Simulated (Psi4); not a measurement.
# What B3LYP and MP3 cost for C2H5N

C2H5N (SMILES CC[N]) has 8 atoms, and is taken here as neutral and with spin multiplicity 1. A run at the MP3/6-311+G** level (96 basis functions) finished in 12 s in Psi4, on 1 thread of an Intel Xeon Platinum 8375C (Ice Lake). Every run below took under five minutes.

Neighbour distances: C–N 1.35 Å, C–C 1.55 Å, C–H 1.09 to 1.11 Å. Single points, run with Psi4 1.11. Settings: 6-311+G** (96 functions).
- B3LYP: 27 s on 1 thread of an Intel Xeon Platinum 8375C (Ice Lake); energy −133.84117 hartree, HOMO–LUMO gap 1.64 eV, dipole 2.56 D
- PBE0: 25 s on 1 thread of an Intel Xeon Platinum 8375C (Ice Lake); energy −133.66657 hartree, HOMO–LUMO gap 2.13 eV, dipole 2.57 D
- ωB97M-V: 4.5 min on 1 thread of an Intel Xeon Platinum 8259CL (Cascade Lake); energy −133.76733 hartree, HOMO–LUMO gap 7.05 eV, dipole 2.56 D
- DSD-PBEP86 (3 frozen orbitals; density fitting for correlation): 23 s on 1 thread of an Intel Xeon Platinum 8375C (Ice Lake); energy −133.54400 hartree
- MP3 (3 frozen orbitals): 12 s on 1 thread of an Intel Xeon Platinum 8375C (Ice Lake); energy −133.44904 hartree, correlation energy −0.47404 hartree

No ratio to B3LYP is drawn for DSD-PBEP86 or MP3, since the runs differ in settings.

The MP3 run was launched with `psi4 --qcschema input.json -n 1 --memory 1600MB`.

Times are wall-clock times, each measured once on a shared host, where other jobs can slow it. Results belong to these settings; their convergence is not shown here.
